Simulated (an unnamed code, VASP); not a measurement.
What PBE and PBE0 cost for TaS2

The system is a crystal of composition TaS2. A run at the PBE0 level (6 atoms, 5×5×2 k mesh) took 33 s in the unnamed code, on 2 threads of an Arm Neoverse V1.

Cell: 6 atoms, space group P6_3/mmc, edges of 3.339, 3.339 and 12.551 Å, angles of 90°, 90° and 120°, 20.19 Å³ per atom. Single points with forces and stress, run with the unnamed code. Settings: no spin polarisation.

Method  Basis        k mesh  Gap (eV)  Pressure (GPa)  Largest force (eV/Å)  Wall time  Hardware                                                 Notes
PBE     PAW, 420 eV  9×9×3   none      1.4             0.197                 22 s       2 threads, Intel Xeon at 2.5 GHz (Skylake/Cascade Lake)  also bands on a path
RPBE    PAW, 420 eV  9×9×3   none      4.0             0.291                 24 s       2 threads, Intel Xeon at 2.5 GHz (Skylake/Cascade Lake)  also bands on a path
r²SCAN  PAW, 500 eV  9×9×3   none      −0.1            0.014                 36 s       2 threads, Intel Xeon at 2.5 GHz (Skylake/Cascade Lake)  also bands on a path
HF      PAW, 420 eV  5×5×2   none      5.2             0.156                 47 s       2 threads, Intel Xeon at 2.6 GHz (Ice Lake)
PBE0    PAW, 420 eV  5×5×2   none      −1.4            0.226                 33 s       2 threads, Arm Neoverse V1

No ratio to PBE is drawn for r²SCAN or PBE0, since the runs differ in hardware or settings.

The cell is the same as above. Single points with forces and stress, computed with VASP 6.6.1. Settings: no spin polarisation.

Method  Basis                   k mesh  Gap (eV)  Pressure (GPa)  Largest force (eV/Å)  Hardware                                                 Notes
PBE     PAW (S, Ta_pv), 520 eV  9×9×3   none      1.4             0.210                 1 MPI rank, AMD EPYC 7R43 (Zen 3)                        also fields on a grid
r²SCAN  PAW (S, Ta_pv), 550 eV  9×9×3   none      0.1             0.001                 1 MPI rank, Intel Xeon Platinum 8488C (Sapphire Rapids)
B3LYP5  PAW (S, Ta_pv), 520 eV  5×5×2   none      3.3             0.069                 1 MPI rank, AMD EPYC 7R43 (Zen 3)                        PRECFOCK = Fast

The PBE0 run was launched with:
    dft run input.yaml --threads 2 --pin off --max-ram 5632MiB --backend cpu --events-out ev --progress --plain --runs-dir out

Times are wall-clock times, each measured once on a shared host, where other jobs can slow it. The times of the unnamed code are those of a development build of December 2026. The results hold for the settings shown, and need not be converged.
